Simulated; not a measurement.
# Timings for PdI2: PBE, PBE0 and more

PdI2 has 3 atoms, and is taken here with a charge of +1 and with spin multiplicity 2. A run at the PBE0-D4/def2-TZVP level (140 basis functions) finished in 35 s, on 4 threads of an Arm Neoverse N1, building on an earlier run.

Neighbour distances: Pd–I 2.49 Å. Single points, computed with an electronic-structure code. Settings: def2-TZVP (140 functions); unrestricted; no search from other starts; core potential; started from an earlier run. Each one ran with 4 threads of an Arm Neoverse N1.
- PBE-D4: 9.0 s; energy −723.06370 hartree
- r²SCAN-D4: 10 s; energy −723.33271 hartree
- PBE0-D4: 35 s; energy −723.05997 hartree

No ratio to PBE-D4 is drawn for r²SCAN-D4 or PBE0-D4, because of a start from an earlier run. ⟨S²⟩ of the unrestricted determinant reaches 1.76, against 0.75 for a pure spin state.

The PBE0-D4 run was launched with `dft run in.yaml --threads 4 --pin off --events-out ev --progress --plain --max-ram 3916MiB`.

Times are wall-clock times, each measured once on a shared host, where other jobs can slow it. The program was a development build of December 2026, and later builds may differ in speed. Results belong to these settings; their convergence is not shown here.
